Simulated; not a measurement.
# Timings for Ta7SnO19: PBEsol, HSE06 and more

The system is a supercell of composition Ta7SnO19 with a charge of +1 per cell. A run at the HSE06 level (27 atoms, 1×1×1 shifted k mesh) took 9.8 s, on one NVIDIA H100 GPU and 2 threads of an AMD EPYC 7R13 (Zen 3). Every run below took under ten seconds.

Cell: 27 atoms, edges of 12.505, 6.727 and 13.272 Å, angles of 68.6°, 30.1° and 81.3°, 18.07 Å³ per atom. Single points with forces, computed with an electronic-structure code. Settings: no spin polarisation. Each run used one NVIDIA H100 GPU and 2 threads of an AMD EPYC 7R13 (Zen 3).
- PBEsol (plane waves to 420 eV with PAW (an earlier set); 2×2×2 shifted mesh): 4.1 s; gap 3.14 eV, largest force 0.077 eV/Å
- r²SCAN (plane waves to 500 eV with PAW (an earlier set); 1×1×1 shifted mesh): 4.7 s; gap 3.71 eV, largest force 0.173 eV/Å
- HSE06 (plane waves to 420 eV with PAW (an earlier set); 1×1×1 shifted mesh): 9.8 s; gap 4.81 eV, largest force 0.349 eV/Å

No ratio to PBEsol is drawn for r²SCAN or HSE06, since the runs differ in settings.

Each time is the wall time of a single run on a host shared with other jobs, which makes it rough. Other jobs may have used the GPU too. The program was a development build of December 2026, and later builds may differ in speed. Gaps lie between the cell's highest filled and lowest empty level on the k mesh. The 1×1×1 mesh is coarse, and a denser one would cost more. The results hold for the settings shown, and need not be converged.
